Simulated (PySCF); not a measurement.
C5H7BOSe at 2 levels of theory: results, times and hardware

C5H7BOSe (SMILES Bc1cc(OC)c[se]1) has 15 atoms, and is taken here as neutral and with spin multiplicity 1. A TDDFT calculation at the B3LYP/def2-SVPD level (240 basis functions) needed 1.7 min in PySCF, on 1 thread of an Arm Neoverse N1. Every run below took under five minutes.

Neighbour distances include: C–Se 1.84 to 1.89 Å, C–O 1.36 to 1.41 Å, C–C 1.38 to 1.41 Å, B–C 1.52 Å. TDDFT calculation with polarisability, run with PySCF 2.14.0 (with in-house routines). Settings: def2-SVPD (240 functions); density fitting. B3LYP (8 singlets and 3 triplets) took 1.7 min on 1 thread of an Arm Neoverse N1. Result: lowest singlet excitation 3.63 eV, HOMO–LUMO gap 4.00 eV.

The geometry is the same as above. NMR calculation with field gradients and a triplet excitation, run with PySCF 2.14.0 (with in-house routines). Settings: pcSseg-1 (195 functions); density fitting. PBE0 took 69 s on 1 thread of an Arm Neoverse N1. Result: mean C shielding 52.2 ppm, mean H shielding 25.86 ppm, HOMO–LUMO gap 4.33 eV.

Each time is the wall time of a single run on a shared host, where other jobs can slow it. The results hold for the settings shown, and need not be converged.
